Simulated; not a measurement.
# AlSiH3F: results and run times by method

AlSiH3F has 6 atoms, and is taken here with a charge of −1 and with spin multiplicity 1. A run at the CCSD(T)/def2-TZVPPD level (187 basis functions) took 30 s, on 2 threads of an Arm Neoverse V1. Every run below took under a minute.

Neighbour distances: Al–Si 2.41 Å, Si–F 1.68 Å, Si–H 1.68 Å, Al–H 1.63 to 1.89 Å. Single points, run with an electronic-structure code. Settings: def2-TZVPPD (187 functions). Each run used 2 threads of an Arm Neoverse V1.
- PBE-D4: 2.0 s; energy −633.30509 hartree
- r²SCAN-D4: 4.0 s; energy −633.58629 hartree
- B3LYP-D4: 3.2 s; energy −633.74107 hartree
- PBE0-D4: 2.8 s; energy −633.35100 hartree, HOMO–LUMO gap 3.81 eV
- ωB97M-V: 9.5 s; energy −633.61165 hartree
- CCSD(T) (11 frozen orbitals): 30 s; energy −632.64731 hartree, correlation energy −0.52765 hartree

On like hardware and at like settings, r²SCAN-D4 took about 1.9 times as long as PBE-D4, ωB97M-V about 4.6 times and CCSD(T) about 14 times.

The CCSD(T) run was launched with `dft run in.yaml --threads 2 --pin off --events-out ev --progress --plain --max-ram 4352MiB`.

Each time is the wall time of a single run on a host shared with other jobs, which makes it rough. The times of the program are those of a development build of December 2026. Unless noted, its times include a search for a lower state from other starts. The results hold for the settings shown, and need not be converged.
